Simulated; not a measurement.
# How long does CCSD(T) take for C2H9ClSi3?

C2H9ClSi3 (SMILES C=C[SiH]([SiH3])[SiH2]Cl) has 15 atoms, and is taken here as neutral and with spin multiplicity 1. A run at the CCSD(T)/def2-SVP level (145 basis functions) needed 54 s, on 2 threads of an Intel Xeon at 2.5 GHz (Skylake/Cascade Lake). Every run below took under a minute.

Neighbour distances include: Si–Cl 2.10 Å, Si–Si 2.36 Å, Si–C 1.89 Å, C–C 1.34 Å. Single points, run with an electronic-structure code. Each one ran with 2 threads of an Intel Xeon at 2.5 GHz (Skylake/Cascade Lake).

| Method | Basis | Energy (hartree) | Correlation energy (hartree) | Wall time | Notes |
| --- | --- | --- | --- | --- | --- |
| MP2 | def2-TZVPP (356 functions) | −1408.25880 | −0.88423 | 51 s | 22 frozen orbitals |
| CCSD(T) | def2-SVP (145 functions) | −1407.63251 | −0.81024 | 54 s | 22 frozen orbitals |

No cost ratio is given, since the runs differ in settings.

Another geometry was used too. Neighbour distances include: Si–Cl 2.04 Å, Si–Si 2.33 Å, Si–C 1.89 Å, C–C 1.32 Å. Single point, run with an electronic-structure code. Settings: def2-SVP (145 functions); no search from other starts. r²SCAN-D4 took 6.9 s on 2 threads of an Intel Xeon at 2.5 GHz (Skylake/Cascade Lake). Result: energy −1409.68426 hartree, HOMO–LUMO gap 5.50 eV.

The CCSD(T)/def2-SVP run was launched with `dft run input.yaml --threads 2 --pin off --max-ram 5220MiB --events-out events.jsonl --progress --plain --runs-dir runs`.

Times are wall-clock times, each measured once on a host shared with other jobs, which makes it rough. The program was a development build of December 2026, and later builds may differ in speed. Unless noted, its times include a search for a lower state from other starts. The results hold for the settings shown, and need not be converged.
